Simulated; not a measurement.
# C3H9BN2O at 3 levels of theory: results, times and hardware

C3H9BN2O (SMILES CC(=O)N(C)BN) has 16 atoms, and is taken here as neutral and with spin multiplicity 1. A run at the CCSD(T)/def2-SVP level (143 basis functions) needed 34 s, on 4 threads of an Arm Neoverse V1. Every run below took under a minute.

Neighbour distances include: C–O 1.23 Å, C–N 1.40 to 1.46 Å, C–C 1.52 Å, B–N 1.40 to 1.47 Å. Single points, computed with an electronic-structure code. Hardware for each run: 4 threads of an Arm Neoverse V1.
- MP2 (def2-TZVPP, 343 functions; 7 frozen orbitals): 9.3 s; energy −328.77171 hartree, correlation energy −1.26096 hartree
- CCSD(T) (def2-SVP, 143 functions; 7 frozen orbitals): 34 s; energy −328.25429 hartree, correlation energy −1.11555 hartree

No cost ratio is given, since the runs differ in settings.

Another geometry was used too. Neighbour distances include: C–O 1.22 Å, C–N 1.37 to 1.46 Å, C–C 1.51 Å, B–N 1.39 to 1.44 Å. Single point, run with an electronic-structure code. Settings: def2-SVP (143 functions); no search from other starts. r²SCAN-D4 took 1.9 s on 4 threads of an Arm Neoverse V1. Result: energy −328.97826 hartree.

The CCSD(T)/def2-SVP run was launched with `dft run input.yaml --threads 4 --pin off --max-ram 7830MiB --events-out events.jsonl --progress --plain --runs-dir runs`.

Each time is the wall time of a single run on a shared host, where other jobs can slow it. The program was a development build of December 2026, and later builds may differ in speed. Unless noted, its times include a search for a lower state from other starts. The results hold for the settings shown, and need not be converged.
